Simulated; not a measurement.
# Timings for GeSi2NH7: HF and r²SCAN

GeSi2NH7 (SMILES [SiH3]N[SiH2][GeH]) has 11 atoms, and is taken here as neutral and with spin multiplicity 1. A run at the r²SCAN-D4/def2-SVP level (117 basis functions) needed 2.4 s, on 2 threads of an Arm Neoverse V2.

Neighbour distances include: Ge–Si 2.41 Å, Si–N 1.73 to 1.75 Å, Ge–H 1.61 Å, Si–H 1.46 to 1.48 Å. Single points, computed with an electronic-structure code. Hardware for each run: 2 threads of an Arm Neoverse V2.

| Method | Basis | Energy (hartree) | HOMO–LUMO gap (eV) | Wall time | Notes |
| --- | --- | --- | --- | --- | --- |
| r²SCAN-D4 | def2-SVP (117 functions) | −2714.35352 | 1.74 | 2.4 s | no search from other starts |
| HF | STO-3G (48 functions) | −2680.74390 | – | 0.24 s |  |

No ratio is drawn from the two times, since the runs differ in settings.

The r²SCAN-D4/def2-SVP run was launched with `dft run input.yaml --threads 2 --pin off --max-ram 5220MiB --events-out events.jsonl --progress --plain --runs-dir runs`.

Times are wall-clock times, each measured once on a shared host, where other jobs can slow it. The times of the program are those of a development build of December 2026. Unless noted, its times include a search for a lower state from other starts. Results belong to these settings; their convergence is not shown here.
